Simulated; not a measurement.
# Zn16Si15P32: results and run times by method

The system is a supercell of composition Zn16Si15P32 with a charge of −4 per cell. A run at the HSE06 level (63 atoms, 1×1×1 shifted k mesh) finished in 29 s, on one NVIDIA GB300 GPU and 8 threads of an Arm Neoverse V2. Every run below took under a minute.

Cell: 63 atoms, edges of 10.705, 10.705 and 10.445 Å, angles of 90°, 19.00 Å³ per atom. Single point with forces, populations and analysis of states, computed with an electronic-structure code. Settings: plane waves to 420 eV with PAW; a 1×1×1 shifted k mesh; no spin polarisation; symmetry off. HSE06 took 29 s on one NVIDIA GB300 GPU and 8 threads of an Arm Neoverse V2. Result: gap 0.53 eV, largest force 0.372 eV/Å.

Starting cell: 63 atoms, edges of 10.705, 10.705 and 10.445 Å, angles of 90°, 19.00 Å³ per atom. Its atoms' positions may differ from those above. Relaxation of the atoms, computed with an electronic-structure code. Further output: populations. Settings: plane waves to 420 eV with PAW; a 1×1×1 shifted k mesh; no spin polarisation; symmetry off. PBEsol took 6.0 s on one NVIDIA GB300 GPU and 8 threads of an Arm Neoverse V2. Result: gap 1.13 eV.

The HSE06 run was launched with `dft run in.yaml --threads 8 --pin off --max-ram 118750MiB --runs-dir r --events-out ev --progress --plain --backend cuda --devices 0,`.

Times are wall-clock times, each measured once on a shared host, where other jobs can slow it. Other jobs may have used the GPU too. The program was a development build of December 2026, and later builds may differ in speed. Gaps lie between the cell's highest filled and lowest empty level on the k mesh. The results hold for the settings shown, and need not be converged.
